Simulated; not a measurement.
# LiMgF: results and run times by method

LiMgF (SMILES [Li][Mg][F]) has 3 atoms, and is taken here as neutral and with spin multiplicity 1. A run at the CCSD(T)/def2-TZVPP level (82 basis functions) finished in 11 s, on 2 threads of an Arm Neoverse V2. Every run below took under a minute.

Neighbour distances: Mg–F 1.87 Å, Li–Mg 2.46 Å. The geometry need not be a minimum. Single points with forces, computed with an electronic-structure code. Settings: def2-TZVPP (82 functions). Each one ran with 2 threads of an Arm Neoverse V2.

| Method | Energy (hartree) | Correlation energy (hartree) | HOMO–LUMO gap (eV) | Dipole (D) | Wall time | Notes |
| --- | --- | --- | --- | --- | --- | --- |
| PBE-D4 | −307.29874 | – | – | 8.07 | 0.65 s |  |
| r²SCAN-D4 | −307.46161 | – | – | 8.28 | 1.4 s |  |
| PBE0-D4 | −307.31784 | – | 3.92 | 8.28 | 0.75 s |  |
| ωB97M-V | −307.49542 | – | – | 8.30 | 2.8 s |  |
| CCSD(T) | −307.11341 | −0.51891 | – | – | 11 s | 2 frozen orbitals |

On like hardware and at like settings, ωB97M-V took about 1.9 times as long as r²SCAN-D4, and CCSD(T) about 7.2 times. No ratio to r²SCAN-D4 is drawn for PBE0-D4, because of a very short run.

The CCSD(T) run was launched with `dft run in.yaml --threads 2 --pin off --events-out ev --progress --plain --max-ram 3481MiB`.

Each time is the wall time of a single run on a host shared with other jobs, which makes it rough. The program was a development build of December 2026, and later builds may differ in speed. Unless noted, its times include a search for a lower state from other starts. The results hold for the settings shown, and need not be converged.
